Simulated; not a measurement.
# C13H11IO3S: results and run times by method

C13H11IO3S has 29 atoms, and is taken here as neutral and with spin multiplicity 1. A run at the RPA@PBE/def2-SVP level (323 basis functions) needed 6.5 s, on one NVIDIA H100 GPU and 2 threads of an AMD EPYC 7R13 (Zen 3), building on an earlier run. Every run below took under ten seconds.

Neighbour distances include: O–I 2.36 Å, C–I 2.14 to 2.16 Å, S–O 1.49 to 1.58 Å, C–S 1.81 Å. Single points, run with an electronic-structure code. Settings: no search from other starts. Each run used one NVIDIA H100 GPU and 2 threads of an AMD EPYC 7R13 (Zen 3).

| Method | Basis | Energy (hartree) | Correlation energy (hartree) | HOMO–LUMO gap (eV) | Dipole (D) | Wall time | Notes |
| --- | --- | --- | --- | --- | --- | --- | --- |
| PBE-D4 | def2-SVP (323 functions) | −1421.80588 | – | 2.78 | – | 6.5 s | core potential; started from an earlier run |
| r²SCAN-D4 | def2-TZVP (649 functions) | −1423.52913 | – | 3.43 | 6.47 | 9.5 s | density fitting; core potential; started from an earlier run; also forces |
| HF | STO-3G (127 functions) | −7957.46740 | – | 9.92 | – | 2.4 s |  |
| B3LYP-D4 | def2-TZVP (649 functions) | −1423.98229 | – | 4.74 | – | 4.5 s | density fitting; core potential; started from an earlier run |
| PBE0-D4 | def2-SVP (323 functions) | −1421.87839 | – | 5.15 | – | 7.0 s | core potential; started from an earlier run |
| PBE-QIDH | def2-TZVP (649 functions) | −1422.47584 | – | – | – | 7.5 s | 25 frozen orbitals; density fitting; core potential; started from an earlier run |
| MP2 | def2-SVP (323 functions) | −1419.13714 | −2.54318 | – | – | 4.7 s | 25 frozen orbitals; core potential; started from an earlier run |
| RPA@PBE | def2-SVP (323 functions) | −1420.31028 | −3.88399 | – | – | 6.5 s | 25 frozen orbitals; core potential; started from an earlier run |

No ratio to PBE-D4/def2-SVP is drawn for the higher levels, because of different settings or a start from an earlier run.

The RPA@PBE/def2-SVP run was launched with `dft run in.yaml --threads 2 --pin off --events-out ev --progress --plain --max-ram 20480MiB --backend cuda --devices 0, --max-vram 18GiB`.

Times are wall-clock times, each measured once on a shared host, where other jobs can slow it. Other jobs may have used the GPU too. The program was a development build of December 2026, and later builds may differ in speed. The results hold for the settings shown, and need not be converged.
